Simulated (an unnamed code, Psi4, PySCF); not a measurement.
# How long does CCSD(T) take for CH5As?

CH5As has 7 atoms, and is taken here with a charge of +1 and with spin multiplicity 2. A run at the CCSD(T)/def2-TZVPP level (149 basis functions) finished in 45 s in the unnamed code, on 4 threads of an Arm Neoverse V1, building on an earlier run.

Neighbour distances: C–As 1.97 Å, As–H 1.52 Å, C–H 1.09 Å. Single points, run with the unnamed code. Settings: unrestricted. Hardware for each run: 4 threads of an Arm Neoverse V1.

| Method | Basis | Energy (hartree) | Correlation energy (hartree) | Wall time | Notes |
| --- | --- | --- | --- | --- | --- |
| PBE-D4 | def2-TZVP (109 functions) | −2276.24322 | – | 1.1 s | no search from other starts; started from an earlier run |
| r²SCAN-D4 | def2-TZVP (109 functions) | −2276.60342 | – | 2.4 s | no search from other starts; started from an earlier run |
| PBE0-D4 | def2-TZVP (109 functions) | −2276.31733 | – | 1.2 s |  |
| CCSD(T) | def2-TZVPP (149 functions) | −2275.13589 | −0.46964 | 45 s | 10 frozen orbitals; no search from other starts; started from an earlier run |

No ratio to PBE-D4/def2-TZVP is drawn for r²SCAN-D4/def2-TZVP, PBE0-D4/def2-TZVP or CCSD(T)/def2-TZVPP, because of different settings or a start from an earlier run.

Another geometry was used too. Neighbour distances: C–As 1.96 Å, As–H 1.49 Å, C–H 1.09 to 1.10 Å. Single points, run with PySCF 2.14.0. Settings: unrestricted.

| Method | Basis | Energy (hartree) | Correlation energy (hartree) | Hardware | Notes |
| --- | --- | --- | --- | --- | --- |
| MP2 | jorge-DZP-DKH (83 functions) | −2300.20281 | −0.81259 | 1 thread, AMD EPYC 7571 | sfX2C |
| CCSD(T) | 6-31G* (56 functions) | −2274.76328 | −0.39137 | 1 thread, Intel Xeon Platinum 8488C (Sapphire Rapids) | 10 frozen orbitals |

Another geometry was used too. Neighbour distances: C–As 1.97 Å, As–H 1.50 Å, C–H 1.09 Å. Single points, run with Psi4 1.11. Settings: aug-cc-pVDZ (104 functions); unrestricted. Hardware for each run: 1 thread of an Intel Xeon Platinum 8488C (Sapphire Rapids).

| Method | Energy (hartree) | Correlation energy (hartree) | Notes |
| --- | --- | --- | --- |
| DSD-PBEP86 | −2275.61008 | – | 10 frozen orbitals; density fitting for correlation |
| MP3 | −2274.92173 | −0.30439 | 10 frozen orbitals |

The CCSD(T)/def2-TZVPP run was launched with `dft run in.yaml --threads 4 --pin off --events-out ev --progress --plain --max-ram 3916MiB`.

Times are wall-clock times, each measured once on a shared host, where other jobs can slow it. The unnamed code was a development build of December 2026, and later builds may differ in speed. Unless noted, its times include a search for a lower state from other starts. The results hold for the settings shown, and need not be converged.
